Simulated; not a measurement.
# The cost of calculations on Zn16SeS15

The system is a periodic cell of composition Zn16SeS15. A run at the HSE06 level (64 atoms, 1×1×1 k mesh) took 26 s, on one NVIDIA GB300 GPU and 8 threads of an Arm Neoverse V2. Every run below took under a minute.

Cell: 64 atoms, edges of 10.748 Å, angles of 90°, 19.40 Å³ per atom. Single point with forces, populations and analysis of states, computed with an electronic-structure code. Settings: plane waves to 420 eV with PAW; a 1×1×1 k mesh; no spin polarisation. HSE06 took 26 s on one NVIDIA GB300 GPU and 8 threads of an Arm Neoverse V2. Result: gap 3.37 eV, largest force 0.076 eV/Å.

Starting cell: 64 atoms, space group P1, edges of 10.746 Å, angles of 90°, 19.39 Å³ per atom. Relaxation of the atoms and part of the cell, run with an electronic-structure code. Further output: populations. Settings: plane waves to 420 eV with PAW; a 1×1×1 shifted k mesh; no spin polarisation; symmetry off. PBEsol took 6.7 s on one NVIDIA GB300 GPU and 8 threads of an Arm Neoverse V2. Result: relaxed volume 19.40 Å³/atom, gap 2.98 eV.

The HSE06 run was launched with `dft run in.yaml --threads 8 --pin off --max-ram 118750MiB --runs-dir r --events-out ev --progress --plain --backend cuda --devices 0,`.

Each time is the wall time of a single run on a shared host, where other jobs can slow it. Other jobs may have used the GPU too. The program was a development build of December 2026, and later builds may differ in speed. Gaps are read on the k mesh, which can miss the band edges. The results hold for the settings shown, and need not be converged.
